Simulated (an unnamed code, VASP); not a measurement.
# Timings for Au3Cu9: r²SCAN

The system is a slab of composition Au3Cu9. A relaxation of the atoms at the r²SCAN level (12 atoms, 9×9×1 k mesh) took 8.1 min in the unnamed code, on 4 threads of an Intel Xeon at 2.5 GHz (Skylake/Cascade Lake).

Starting cell: 12 atoms, edges of 5.282, 5.282 and 18.313 Å, angles of 90°, 90° and 120°. Relaxation of the atoms, computed with the unnamed code. Further output: fields on a grid. Settings: plane waves to 500 eV with PAW (an earlier set); a 9×9×1 k mesh; no spin polarisation. r²SCAN took 8.1 min on 4 threads of an Intel Xeon at 2.5 GHz (Skylake/Cascade Lake). Result: no gap.

Another structure of this composition, at the start: 12 atoms, edges of 5.345, 5.345 and 18.364 Å, angles of 90°, 90° and 120°. Relaxation of the atoms, computed with VASP 6.6.1. Settings: plane waves to 520 eV with PAW (Au, Cu); a 9×9×1 k mesh; no spin polarisation; PBE. Result: no gap.

The r²SCAN run was launched with `dft run input.yaml --threads 4 --pin off --max-ram 12288MiB --backend cpu --events-out ev --progress --plain --runs-dir out`.

Each time is the wall time of a single run on a host shared with other jobs, which makes it rough. The times of the unnamed code are those of a development build of December 2026. Results belong to these settings; their convergence is not shown here.
